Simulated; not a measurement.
# CH3OSbSi at 2 levels of theory: results, times and hardware

CH3OSbSi (SMILES O=[SiH2].[CH]#[Sb]) has 7 atoms, and is taken here as neutral and with spin multiplicity 1. A run at the r²SCAN-D4/def2-SVP level (87 basis functions) needed 2.4 s, on 1 thread of an Arm Neoverse V1. Every run below took under ten seconds.

Neighbour distances: C–Sb 1.86 Å, Si–O 1.51 Å, Si–H 1.45 to 1.46 Å, C–H 1.07 Å. No bond of normal length joins CHSb and SiH2O, which come within 3.06 Å. Single points, computed with an electronic-structure code. Each run used 1 thread of an Arm Neoverse V1.

| Method | Basis | Energy (hartree) | Wall time | Notes |
| --- | --- | --- | --- | --- |
| r²SCAN-D4 | def2-SVP (87 functions) | −644.57838 | 2.4 s | no search from other starts; core potential |
| HF | STO-3G (49 functions) | −6649.71867 | 0.68 s |  |

No cost ratio is given, since the runs differ in settings.

The r²SCAN-D4/def2-SVP run was launched with `dft run input.yaml --threads 1 --pin off --max-ram 2610MiB --events-out events.jsonl --progress --plain --runs-dir runs`.

Times are wall-clock times, each measured once on a host shared with other jobs, which makes it rough. The program was a development build of December 2026, and later builds may differ in speed. Unless noted, its times include a search for a lower state from other starts. Results belong to these settings; their convergence is not shown here.
